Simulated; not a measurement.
# AlSiHOClF at 2 levels of theory: results, times and hardware

AlSiHOClF (SMILES O=[SiH][Al]([F])[Cl]) has 6 atoms, and is taken here as neutral and with spin multiplicity 1. A run at the r²SCAN-D4/def2-SVP level (87 basis functions) needed 2.7 s, on 1 thread of an Intel Xeon Platinum 8259CL (Cascade Lake).

Neighbour distances include: Al–Cl 2.03 Å, Al–Si 2.42 Å, Al–F 1.66 Å, Si–O 1.51 Å. Single points, run with an electronic-structure code. Each one ran with 1 thread of an Intel Xeon Platinum 8259CL (Cascade Lake).
- r²SCAN-D4 (def2-SVP, 87 functions; no search from other starts): 2.7 s; energy −1167.31271 hartree, HOMO–LUMO gap 3.39 eV
- HF (STO-3G, 38 functions): 0.42 s; energy −1151.72751 hartree

No ratio is drawn from the two times, since the runs differ in settings.

The r²SCAN-D4/def2-SVP run was launched with `dft run input.yaml --threads 1 --pin off --max-ram 2610MiB --events-out events.jsonl --progress --plain --runs-dir runs`.

Each time is the wall time of a single run on a host shared with other jobs, which makes it rough. The times of the program are those of a development build of December 2026. Unless noted, its times include a search for a lower state from other starts. Results belong to these settings; their convergence is not shown here.
